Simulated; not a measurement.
# Timings for C2H8BClSi: PBE, CCSD(T) and more

C2H8BClSi (SMILES CC([SiH3])BCl) has 13 atoms, and is taken here as neutral and with spin multiplicity 1. A run at the CCSD(T)/def2-TZVPP level (289 basis functions) needed 3.2 min, on 4 threads of an Intel Xeon Platinum 8259CL (Cascade Lake).

Neighbour distances include: B–Cl 1.76 Å, Si–C 1.90 Å, C–C 1.53 Å, B–C 1.54 Å. Single points, run with an electronic-structure code. Each run used 4 threads of an Intel Xeon Platinum 8259CL (Cascade Lake).

| Method | Basis | Energy (hartree) | Correlation energy (hartree) | HOMO–LUMO gap (eV) | Dipole (D) | Wall time | Notes |
| --- | --- | --- | --- | --- | --- | --- | --- |
| PBE-D4 | def2-TZVPP (289 functions) | −855.17004 | – | 4.61 | 1.50 | 4.0 s | also forces |
| r²SCAN-D4 | def2-TZVPP (289 functions) | −855.54091 | – | 5.19 | 1.58 | 6.5 s | also forces |
| PBE0-D4 | def2-TZVPP (289 functions) | −855.26224 | – | 6.85 | – | 5.5 s |  |
| ωB97M-V | def2-TZVPP (289 functions) | −855.55267 | – | 11.02 | 1.51 | 15 s | also forces |
| ωB97X-V | def2-TZVPP (289 functions) | −855.52654 | – | 11.38 | – | 13 s |  |
| B2PLYP | def2-TZVPP (289 functions) | −855.30654 | – | – | – | 9.5 s | 13 frozen orbitals |
| MP2 | def2-QZVPP (551 functions) | −854.46511 | −0.82771 | – | – | 35 s | 13 frozen orbitals |
| CCSD(T) | def2-TZVPP (289 functions) | −854.48248 | −0.87161 | – | – | 3.2 min | 13 frozen orbitals |

At the same numerical settings on the same kind of machine, r²SCAN-D4/def2-TZVPP took about 1.6 times as long as PBE-D4/def2-TZVPP, and ωB97M-V/def2-TZVPP about 3.6 times. No ratio to PBE-D4/def2-TZVPP is drawn for the other higher levels, since the runs differ in settings.

Neighbour distances at the start include: B–Cl 1.77 Å, Si–C 1.93 Å, C–C 1.54 Å, B–C 1.55 Å. Geometry optimisations, computed with an electronic-structure code.

| Method | Basis | Energy (hartree) | Dipole (D) | Wall time | Hardware |
| --- | --- | --- | --- | --- | --- |
| r²SCAN-D4 | def2-SVP (118 functions) | −855.16826 | 1.49 | 90 s | 1 thread, Arm Neoverse V1 |
| PBE0-D4 | def2-TZVP (215 functions) | −855.26024 | 1.57 | 50 s | 4 threads, Intel Xeon Platinum 8259CL (Cascade Lake) |

No ratio is drawn from the two times, since the runs differ in hardware and settings.

The CCSD(T)/def2-TZVPP run was launched with `dft run in.yaml --threads 4 --pin off --events-out ev --progress --plain --max-ram 10444MiB`.

Each time is the wall time of a single run on a host shared with other jobs, which makes it rough. The times of the program are those of a development build of December 2026. Unless noted, its times include a search for a lower state from other starts. The results hold for the settings shown, and need not be converged.
